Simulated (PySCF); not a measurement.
# How long does PBE0 take for C7H12?

C7H12 (SMILES CC=C(C)C1CC1) has 19 atoms, and is taken here as neutral and with spin multiplicity 1. An NMR calculation at the PBE0/pcSseg-1 level (179 basis functions) finished in 23 s in PySCF, on 1 thread of an Arm Neoverse V1. Every run below took under a minute.

Neighbour distances: C–C 1.33 to 1.51 Å, C–H 1.08 to 1.09 Å. NMR calculations with field gradients, run with PySCF 2.14.0 (with in-house routines). Settings: density fitting. Each one ran with 1 thread of an Arm Neoverse V1.

| Method | Basis | Mean C shielding (ppm) | Mean H shielding (ppm) | HOMO–LUMO gap (eV) | Wall time |
| --- | --- | --- | --- | --- | --- |
| PBE0 | pcSseg-1 (179 functions) | 137.1 | 30.12 | 6.95 | 23 s |
| WP04 | STO-3G (47 functions) | 184.5 | 31.40 | 6.95 | 5.6 s |

No ratio is drawn from the two times, since the runs differ in settings.

Times are wall-clock times, each measured once on a shared host, where other jobs can slow it. Results belong to these settings; their convergence is not shown here.
